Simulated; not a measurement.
# Timings for C2H3NS: PBE, CCSD(T) and more

C2H3NS has 7 atoms, and is taken here with a charge of +1 and with spin multiplicity 2. A run at the CCSD(T)/def2-TZVPP level (177 basis functions) needed 2.5 min, on 2 threads of an Arm Neoverse V2.

Neighbour distances: C–S 1.75 to 1.85 Å, C–N 1.28 to 1.45 Å, C–H 1.09 Å. Single points, computed with an electronic-structure code. Settings: unrestricted. Hardware for each run: 2 threads of an Arm Neoverse V2.

| Method | Basis | Energy (hartree) | Correlation energy (hartree) | Wall time | Notes |
| --- | --- | --- | --- | --- | --- |
| PBE-D4 | def2-TZVPP (177 functions) | −530.30003 | – | 9.0 s |  |
| r²SCAN-D4 | def2-TZVPP (177 functions) | −530.52243 | – | 20 s |  |
| B3LYP-D4 | def2-TZVPP (177 functions) | −530.64718 | – | 7.5 s |  |
| PBE0-D4 | def2-TZVPP (177 functions) | −530.33388 | – | 7.5 s |  |
| ωB97M-V | def2-TZVPP (177 functions) | −530.55082 | – | 35 s |  |
| B2PLYP | def2-TZVPP (177 functions) | −530.38377 | – | 9.5 s | 8 frozen orbitals |
| MP2 | def2-QZVPP (331 functions) | −529.85380 | −0.67161 | 47 s | 8 frozen orbitals |
| CCSD(T) | def2-TZVPP (177 functions) | −529.87301 | −0.70782 | 2.5 min | 8 frozen orbitals |

No ratio to PBE-D4/def2-TZVPP is drawn for the higher levels, because of different settings or searches for a lower state. ⟨S²⟩ of the unrestricted determinant reaches 0.99, against 0.75 for a pure spin state.

The CCSD(T)/def2-TZVPP run was launched with `dft run in.yaml --threads 2 --pin off --events-out ev --progress --plain --max-ram 4352MiB`.

Each time is the wall time of a single run on a shared host, where other jobs can slow it. The times of the program are those of a development build of December 2026. Unless noted, its times include a search for a lower state from other starts. The results hold for the settings shown, and need not be converged.
